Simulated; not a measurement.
# CH2SSe: results and run times by method

CH2SSe has 5 atoms, and is taken here as neutral and with spin multiplicity 1. A run at the CCSD(T)/def2-TZVPP level (149 basis functions) finished in 50 s, on 2 threads of an Arm Neoverse N1.

Neighbour distances: Se–S 2.07 Å, C–Se 1.75 Å, Se–H 1.48 Å, C–H 1.10 Å. Single points, run with an electronic-structure code. Settings: def2-TZVPP (149 functions). Each run used 2 threads of an Arm Neoverse N1.

| Method | Energy (hartree) | Correlation energy (hartree) | HOMO–LUMO gap (eV) | Wall time | Notes |
| --- | --- | --- | --- | --- | --- |
| PBE-D4 | −2838.34947 | – | – | 2.5 s |  |
| r²SCAN-D4 | −2838.85823 | – | – | 5.5 s |  |
| B3LYP-D4 | −2838.97424 | – | – | 3.8 s |  |
| PBE0-D4 | −2838.44482 | – | 4.18 | 3.6 s |  |
| ωB97M-V | −2838.72813 | – | – | 12 s |  |
| CCSD(T) | −2836.92106 | −0.67607 | – | 50 s | 15 frozen orbitals |

With matching settings and hardware, r²SCAN-D4 took about 2.2 times as long as PBE-D4, ωB97M-V about 4.8 times and CCSD(T) about 20 times.

The CCSD(T) run was launched with `dft run in.yaml --threads 2 --pin off --events-out ev --progress --plain --max-ram 4352MiB`.

Times are wall-clock times, each measured once on a shared host, where other jobs can slow it. The program was a development build of December 2026, and later builds may differ in speed. Unless noted, its times include a search for a lower state from other starts. Results belong to these settings; their convergence is not shown here.
